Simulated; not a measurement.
# Timings for BaTe: PBE and r²SCAN

The system is a crystal of composition BaTe. A relaxation of cell and atoms at the r²SCAN+rVV10 level (4 atoms, 6×6×6 k mesh) needed 3.9 min, on 2 threads of an AMD EPYC 7R13 (Zen 3).

Starting cell: 4 atoms, space group I4/mmm, edges of 11.573 Å, angles of 155.9°, 155.9° and 34.4°, 64.71 Å³ per atom. Relaxation of cell and atoms, computed with an electronic-structure code. Settings: plane waves to 500 eV with PAW; a 6×6×6 k mesh; no spin polarisation. r²SCAN+rVV10 took 3.9 min on 2 threads of an AMD EPYC 7R13 (Zen 3). Result: relaxed volume 52.35 Å³/atom, gap 2.03 eV.

Starting cell: 2 atoms, space group I4/mmm, edges of 4.797 Å, angles of 124.3°, 124.3° and 82.6°, 36.14 Å³ per atom. Relaxation of cell and atoms, computed with an electronic-structure code. Settings: plane waves to 420 eV with PAW; a 6×6×6 k mesh; no spin polarisation. PBE took 16 s on 1 thread of an Intel Xeon Platinum 8259CL (Cascade Lake). Result: relaxed volume 44.15 Å³/atom, gap 1.64 eV.

The r²SCAN+rVV10 run was launched with `dft run input.yaml --threads 2 --pin off --max-ram 20275MiB --backend cpu --events-out ev --progress --plain --runs-dir out`.

Each time is the wall time of a single run on a shared host, where other jobs can slow it. The times of the program are those of a development build of December 2026. Gaps are read on the k mesh, which can miss the band edges. Results belong to these settings; their convergence is not shown here.
